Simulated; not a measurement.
# Timings for C2HFKNa: HF and r²SCAN

C2HFKNa has 6 atoms, and is taken here as neutral and with spin multiplicity 1. A run at the r²SCAN-D4/def2-SVP level (86 basis functions) finished in 3.3 s, on 2 threads of an Arm Neoverse V1. Every run below took under ten seconds.

Neighbour distances include: K–C 2.47 to 3.12 Å, Na–F 1.76 Å, Na–C 2.36 to 2.63 Å, C–C 1.21 Å. Single points, computed with an electronic-structure code. Hardware for each run: 2 threads of an Arm Neoverse V1.
- r²SCAN-D4 (def2-SVP, 86 functions; no search from other starts): 3.3 s; energy −938.41776 hartree
- HF (STO-3G, 38 functions): 0.16 s; energy −926.21391 hartree

No cost ratio is given, since the runs differ in settings.

The r²SCAN-D4/def2-SVP run was launched with `dft run input.yaml --threads 2 --pin off --max-ram 4350MiB --events-out events.jsonl --progress --plain --runs-dir runs`.

Times are wall-clock times, each measured once on a shared host, where other jobs can slow it. The times of the program are those of a development build of December 2026. Unless noted, its times include a search for a lower state from other starts. The results hold for the settings shown, and need not be converged.
